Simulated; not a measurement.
# K3Ba: results and run times by method

The system is a crystal of composition K3Ba. A relaxation of cell and atoms at the r²SCAN level (8 atoms, 6×6×6 k mesh) took 5.4 min, on 1 thread of an Arm Neoverse V2. Every run below took under ten minutes.

Starting cell: 8 atoms, space group Pm-3n, edges of 7.831 Å, angles of 90°, 60.04 Å³ per atom. Relaxations of cell and atoms, computed with an electronic-structure code. Settings: a 6×6×6 k mesh; no spin polarisation.
- PBE (plane waves to 420 eV with PAW): 86 s on 1 thread of an Intel Xeon 6975P-C (Granite Rapids); relaxed volume 72.69 Å³/atom, no gap
- r²SCAN (plane waves to 500 eV with PAW): 5.4 min on 1 thread of an Arm Neoverse V2; relaxed volume 74.96 Å³/atom, no gap

No ratio is drawn from the two times, since the runs differ in hardware and settings.

The r²SCAN run was launched with `dft run input.yaml --threads 1 --pin off --max-ram 3072MiB --backend cpu --events-out ev --progress --plain --runs-dir out`.

Each time is the wall time of a single run on a host shared with other jobs, which makes it rough. The program was a development build of December 2026, and later builds may differ in speed. The results hold for the settings shown, and need not be converged.
